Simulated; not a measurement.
# Li3In2 at 2 levels of theory: results, times and hardware

The system is a crystal of composition Li3In2. A relaxation of cell and atoms at the r²SCAN level (5 atoms, 12×12×12 k mesh) finished in 2.7 min, on 1 thread of an Arm Neoverse V1. Every run below took under five minutes.

Starting cell: 5 atoms, space group R-3m, edges of 5.581 Å, angles of 50.1°, 18.85 Å³ per atom. Relaxations of cell and atoms, run with an electronic-structure code. Settings: a 12×12×12 k mesh; no spin polarisation. Each run used 1 thread of an Arm Neoverse V1.

| Method | Basis | Relaxed volume (Å³/atom) | Gap (eV) | Wall time |
| --- | --- | --- | --- | --- |
| PBE | PAW, 420 eV | 19.24 | none | 1.7 min |
| r²SCAN | PAW, 500 eV | 18.95 | none | 2.7 min |

No ratio is drawn from the two times, since the runs differ in settings.

The r²SCAN run was launched with `dft run input.yaml --threads 1 --pin off --max-ram 2560MiB --backend cpu --events-out ev --progress --plain --runs-dir out`.

Times are wall-clock times, each measured once on a host shared with other jobs, which makes it rough. The times of the program are those of a development build of December 2026. The results hold for the settings shown, and need not be converged.
